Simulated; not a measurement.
Timings for Ga2H2Cl4: LDA, CCSD(T) and more

Ga2H2Cl4 (SMILES [Cl][GaH-]1[Cl+][GaH-]([Cl])[Cl+]1) has 8 atoms, and is taken here as neutral and with spin multiplicity 1. A run at the CCSD(T)/def2-SVP level (146 basis functions) needed 26 s, on 4 threads of an Arm Neoverse V1. Every run below took under a minute.

Neighbour distances: Ga–Cl 2.13 to 2.34 Å, Ga–H 1.54 Å. Single points, computed with an electronic-structure code. Hardware for each run: 4 threads of an Arm Neoverse V1.

Method      Basis                       Energy (hartree)  Correlation energy (hartree)  HOMO–LUMO gap (eV)  Dipole (D)  Wall time  Notes
LDA         def2-TZVPP (292 functions)  −5680.00945       –                             5.45                –           2.6 s
BLYP-D4     def2-TZVPP (292 functions)  −5692.15425       –                             5.52                –           4.7 s
B97M-V      def2-TZVPP (292 functions)  −5690.80814       –                             6.35                –           16 s
r²SCAN-D4   def2-TZVPP (292 functions)  −5691.88483       –                             6.25                2.80        12 s       also forces
HSE06-D4    def2-TZVPP (292 functions)  −5690.88531       –                             7.20                –           12 s
PBE0-D4     def2-TZVPP (292 functions)  −5690.91743       –                             7.97                –           11 s
r²SCAN0-D4  def2-TZVPP (292 functions)  −5691.82201       –                             8.39                –           17 s
B2PLYP      def2-TZVPP (292 functions)  −5690.76688       –                             –                   –           15 s       38 frozen orbitals
MP2         def2-TZVPP (292 functions)  −5687.18420       −1.21105                      –                   –           10 s       38 frozen orbitals
RPA@PBE     def2-TZVPP (292 functions)  −5687.79675       −1.93670                      –                   –           11 s       38 frozen orbitals
CCSD(T)     def2-SVP (146 functions)    −5685.86741       −1.01794                      –                   –           26 s       38 frozen orbitals

At the same numerical settings on the same kind of machine, B2PLYP/def2-TZVPP took about 5.6 times as long as LDA/def2-TZVPP, MP2/def2-TZVPP about 3.8 times and RPA@PBE/def2-TZVPP about 4.2 times. No ratio to LDA/def2-TZVPP is drawn for r²SCAN-D4/def2-TZVPP or CCSD(T)/def2-SVP, since the runs differ in settings.

The CCSD(T)/def2-SVP run was launched with:
    dft run in.yaml --threads 4 --pin off --events-out ev --progress --plain --max-ram 11315MiB

Times are wall-clock times, each measured once on a host shared with other jobs, which makes it rough. The program was a development build of December 2026, and later builds may differ in speed. Unless noted, its times include a search for a lower state from other starts. The results hold for the settings shown, and need not be converged.
